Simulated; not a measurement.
What r²SCAN and MP2 cost for BNH3O2Cl

BNH3O2Cl (SMILES NOB(O)Cl) has 8 atoms, and is taken here as neutral and with spin multiplicity 1. A run at the MP2/def2-TZVPP level (208 basis functions) needed 5.4 s, on 1 thread of an Intel Xeon 6975P-C (Granite Rapids). Every run below took under ten seconds.

Neighbour distances include: B–Cl 1.78 Å, N–O 1.44 Å, B–O 1.35 Å, O–H 0.96 Å. Single points, computed with an electronic-structure code. Each run used 1 thread of an Intel Xeon 6975P-C (Granite Rapids).

Method   Basis                       Energy (hartree)  Correlation energy (hartree)  HOMO–LUMO gap (eV)  Dipole (D)  Wall time  Notes
PBE0     def2-TZVPD (227 functions)  −691.84939        –                             7.40                1.88        7.2 s      also forces
MP2      def2-TZVPP (208 functions)  −691.27682        −0.97030                      –                   –           5.4 s      9 frozen orbitals
CCSD(T)  def2-SVP (89 functions)     −690.67569        −0.80614                      –                   –           6.0 s      9 frozen orbitals

No ratio to PBE0/def2-TZVPD is drawn for MP2/def2-TZVPP or CCSD(T)/def2-SVP, since the runs differ in settings.

Another geometry was used too. Neighbour distances include: B–Cl 1.74 Å, N–O 1.43 Å, B–O 1.34 to 1.35 Å, O–H 0.96 Å. Single point, run with an electronic-structure code. Settings: def2-SVP (89 functions); no search from other starts. r²SCAN-D4 took 1.3 s on 1 thread of an Intel Xeon 6975P-C (Granite Rapids). Result: energy −691.67125 hartree, HOMO–LUMO gap 6.67 eV.

The MP2/def2-TZVPP run was launched with:
    dft run input.yaml --threads 1 --pin off --max-ram 2610MiB --events-out events.jsonl --progress --plain --runs-dir runs

Each time is the wall time of a single run on a host shared with other jobs, which makes it rough. The times of the program are those of a development build of December 2026. Unless noted, its times include a search for a lower state from other starts. The results hold for the settings shown, and need not be converged.
